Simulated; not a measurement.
# What BLYP and CCSD(T) cost for C8H14O

C8H14O (SMILES CC(=O)CCC=C(C)C) has 23 atoms, and is taken here as neutral and with spin multiplicity 1. A run at the CCSD(T)/def2-TZVPP level (475 basis functions) took 28 s, on one NVIDIA H100 GPU and 4 threads of an AMD EPYC 7R13 (Zen 3). Every run below took under a minute.

Neighbour distances: C–O 1.21 Å, C–C 1.33 to 1.52 Å, C–H 1.09 to 1.10 Å. Single points, computed with an electronic-structure code. Each run used one NVIDIA H100 GPU and 4 threads of an AMD EPYC 7R13 (Zen 3).

| Method | Basis | Energy (hartree) | Correlation energy (hartree) | HOMO–LUMO gap (eV) | Dipole (D) | Wall time | Notes |
| --- | --- | --- | --- | --- | --- | --- | --- |
| BLYP-D4 | def2-TZVPP (475 functions) | −388.49792 | – | 4.04 | – | 2.8 s |  |
| revPBE-D4 | def2-TZVPP (475 functions) | −388.58136 | – | 4.07 | – | 3.1 s |  |
| B97M-V | def2-TZVPP (475 functions) | −388.63507 | – | 4.69 | – | 3.5 s |  |
| r²SCAN-D4 | def2-TZVPP (475 functions) | −388.41451 | – | 4.52 | 2.88 | 3.0 s | also forces |
| BHLYP-D4 | def2-TZVPP (475 functions) | −388.42352 | – | 8.58 | – | 3.8 s |  |
| HSE06-D4 | def2-TZVPP (475 functions) | −388.16622 | – | 5.58 | – | 2.9 s |  |
| PBE0-D4 | def2-TZVPP (475 functions) | −388.19023 | – | 6.37 | – | 2.5 s |  |
| B2PLYP | def2-TZVPP (475 functions) | −388.29588 | – | – | – | 3.6 s | 9 frozen orbitals |
| MP2 | def2-QZVPP (933 functions) | −387.79617 | −1.68158 | – | – | 6.5 s | 9 frozen orbitals |
| RPA@PBE | def2-TZVPP (475 functions) | −388.59564 | −2.58848 | – | – | 4.9 s | 9 frozen orbitals |
| CCSD(T) | def2-TZVPP (475 functions) | −387.81864 | −1.72161 | – | – | 28 s | 9 frozen orbitals |

No ratio to BLYP-D4/def2-TZVPP is drawn for the higher levels, because of different settings or a GPU on a shared host.

The CCSD(T)/def2-TZVPP run was launched with `dft run in.yaml --threads 4 --pin off --events-out ev --progress --plain --max-ram 46080MiB --backend cuda --devices 0, --max-vram 37GiB`.

Each time is the wall time of a single run on a shared host, where other jobs can slow it. Other jobs may have used the GPU too. The times of the program are those of a development build of December 2026. Unless noted, its times include a search for a lower state from other starts. Results belong to these settings; their convergence is not shown here.
